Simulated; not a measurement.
# C3H9AuF3P at 8 levels of theory: results, times and hardware

C3H9AuF3P has 17 atoms, and is taken here as neutral and with spin multiplicity 1. A run at the CCSD(T)/def2-SVP level (179 basis functions) needed 6.1 min, on 4 threads of an Arm Neoverse N1, building on an earlier run. Every run below took under ten minutes.

Neighbour distances: Au–P 2.33 Å, Au–C 2.07 to 2.16 Å, P–F 1.60 Å, C–H 1.10 to 1.11 Å. Single points, computed with an electronic-structure code. Settings: no search from other starts; core potential; started from an earlier run. Each one ran with 4 threads of an Arm Neoverse N1.

| Method | Basis | Energy (hartree) | Correlation energy (hartree) | HOMO–LUMO gap (eV) | Dipole (D) | Wall time | Notes |
| --- | --- | --- | --- | --- | --- | --- | --- |
| PBE-D4 | def2-TZVP (317 functions) | −896.08499 | – | 3.55 | – | 8.5 s |  |
| r²SCAN-D4 | def2-TZVP (317 functions) | −896.48257 | – | 3.89 | – | 18 s |  |
| HF | def2-TZVP (317 functions) | −892.89220 | – | 10.61 | – | 11 s |  |
| PBE0-D4 | def2-TZVP (317 functions) | −896.06944 | – | 5.37 | 0.36 | 24 s | also forces |
| ωB97M-V | def2-TZVP (317 functions) | −896.36906 | – | 9.18 | – | 42 s |  |
| MP2 | def2-TZVP (317 functions) | −894.84986 | −1.95765 | – | – | 19 s | 11 frozen orbitals |
| RPA@PBE | def2-TZVP (317 functions) | −895.67393 | −2.89894 | – | – | 32 s | 11 frozen orbitals |
| CCSD(T) | def2-SVP (179 functions) | −893.84380 | −1.62920 | – | – | 6.1 min | 11 frozen orbitals |

No ratio to PBE-D4/def2-TZVP is drawn for the higher levels, because of different settings or a start from an earlier run.

The CCSD(T)/def2-SVP run was launched with `dft run in.yaml --threads 4 --pin off --events-out ev --progress --plain --max-ram 4787MiB`.

Times are wall-clock times, each measured once on a host shared with other jobs, which makes it rough. The times of the program are those of a development build of December 2026. Results belong to these settings; their convergence is not shown here.
